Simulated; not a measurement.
# HgF2 at 2 levels of theory: results, times and hardware

The system is a crystal of composition HgF2. A relaxation of cell and atoms at the r²SCAN+rVV10 level (6 atoms, 6×6×6 k mesh) finished in 8.1 min, on 2 threads of an Intel Xeon at 2.5 GHz (Skylake/Cascade Lake). Every run below took under ten minutes.

Starting cell: 6 atoms, space group I4_1/amd, edges of 6.374 Å, angles of 135.1°, 135.1° and 65.4°, 21.21 Å³ per atom. Relaxation of cell and atoms, run with an electronic-structure code. Settings: plane waves to 500 eV with PAW; a 6×6×6 k mesh; no spin polarisation. r²SCAN+rVV10 took 8.1 min on 2 threads of an Intel Xeon at 2.5 GHz (Skylake/Cascade Lake). Result: relaxed volume 18.81 Å³/atom, gap 1.46 eV.

Starting cell: 6 atoms, space group I4_1/amd, edges of 5.119 Å, angles of 139.4°, 139.4° and 58.8°, 9.38 Å³ per atom. Relaxation of cell and atoms, run with an electronic-structure code. Settings: plane waves to 420 eV with PAW; an 8×8×8 k mesh; no spin polarisation. PBEsol took 7.5 min on 2 threads of an Intel Xeon at 2.5 GHz (Skylake/Cascade Lake). Result: relaxed volume 21.21 Å³/atom, gap 1.99 eV.

The r²SCAN+rVV10 run was launched with `dft run input.yaml --threads 2 --pin off --max-ram 2211MiB --backend cpu --events-out ev --progress --plain --runs-dir out`.

Times are wall-clock times, each measured once on a shared host, where other jobs can slow it. The program was a development build of December 2026, and later builds may differ in speed. Gaps are read on the k mesh, which can miss the band edges. Results belong to these settings; their convergence is not shown here.
